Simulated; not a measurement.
# The cost of calculations on CH4OSe

CH4OSe (SMILES OC[SeH]) has 7 atoms, and is taken here as neutral and with spin multiplicity 3, which need not be its ground state. A run at the PBE0/def2-TZVPD level (170 basis functions) needed 11 s, on 2 threads of an Arm Neoverse V1. Every run below took under a minute.

Neighbour distances include: C–Se 2.00 Å, C–O 1.40 Å, Se–H 1.47 Å, O–H 0.96 Å. Single point, computed with an electronic-structure code. Settings: def2-TZVPD (170 functions); unrestricted. PBE0 took 11 s on 2 threads of an Arm Neoverse V1. Result: energy −2516.74829 hartree.

Another geometry was used too. Neighbour distances include: C–Se 2.01 Å, C–O 1.37 Å, Se–H 1.44 Å, O–H 0.97 Å. Single point, run with an electronic-structure code. Settings: def2-SVP (80 functions); unrestricted; no search from other starts. r²SCAN-D4 took 2.1 s on 2 threads of an Arm Neoverse V1. Result: energy −2516.64649 hartree.

The PBE0/def2-TZVPD run was launched with `dft run input.yaml --threads 2 --pin off --max-ram 4350MiB --events-out events.jsonl --progress --plain --runs-dir runs`.

Times are wall-clock times, each measured once on a shared host, where other jobs can slow it. The program was a development build of December 2026, and later builds may differ in speed. Unless noted, its times include a search for a lower state from other starts. The results hold for the settings shown, and need not be converged.
